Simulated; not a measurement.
What HF and r²SCAN cost for MgAlPNH2

MgAlPNH2 has 6 atoms, and is taken here with a charge of +1 and with spin multiplicity 1. A run at the r²SCAN-D4/def2-SVP level (78 basis functions) took 6.6 s, on 1 thread of an AMD EPYC (Zen 3). Every run below took under ten seconds.

Neighbour distances include: Mg–Al 2.52 Å, P–N 1.58 Å, Al–N 1.78 Å, P–H 1.43 Å. Single points, run with an electronic-structure code. Hardware for each run: 1 thread of an AMD EPYC (Zen 3).

Method     Basis                    Energy (hartree)  Wall time  Notes
r²SCAN-D4  def2-SVP (78 functions)  −839.11997        6.6 s      no search from other starts
HF         STO-3G (34 functions)    −827.74026        0.86 s

No ratio is drawn from the two times, since the runs differ in settings.

The r²SCAN-D4/def2-SVP run was launched with:
    dft run input.yaml --threads 1 --pin off --max-ram 2610MiB --events-out events.jsonl --progress --plain --runs-dir runs

Each time is the wall time of a single run on a shared host, where other jobs can slow it. The times of the program are those of a development build of December 2026. Unless noted, its times include a search for a lower state from other starts. Results belong to these settings; their convergence is not shown here.
